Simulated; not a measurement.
# Timings for Ti16N14O: PBE, r²SCAN and more

The system is a supercell of composition Ti16N14O. A run at the r²SCAN level (31 atoms, 3×3×3 k mesh) finished in 19 s, on 8 threads of an Intel Xeon Platinum 8488C (Sapphire Rapids).

Cell: 31 atoms, edges of 7.355 Å, angles of 109.5°, 9.88 Å³ per atom. Single points with forces, run with an electronic-structure code. Settings: no spin polarisation. Each run used 8 threads of an Intel Xeon Platinum 8488C (Sapphire Rapids).

| Method | Basis | k mesh | Gap (eV) | Largest force (eV/Å) | Wall time |
| --- | --- | --- | --- | --- | --- |
| PBE | PAW (an earlier set), 420 eV | 4×4×4 | none | 0.241 | 21 s |
| PBEsol | PAW (an earlier set), 420 eV | 3×3×3 | none | 0.181 | 9.3 s |
| r²SCAN | PAW (an earlier set), 500 eV | 3×3×3 | none | 0.057 | 19 s |

No ratio to PBE is drawn for r²SCAN, since the runs differ in settings.

The r²SCAN run was launched with `dft run input.yaml --threads 8 --pin off --max-ram 18841MiB --backend cpu --events-out ev --progress --plain --runs-dir out`.

Times are wall-clock times, each measured once on a shared host, where other jobs can slow it. The times of the program are those of a development build of December 2026. Results belong to these settings; their convergence is not shown here.
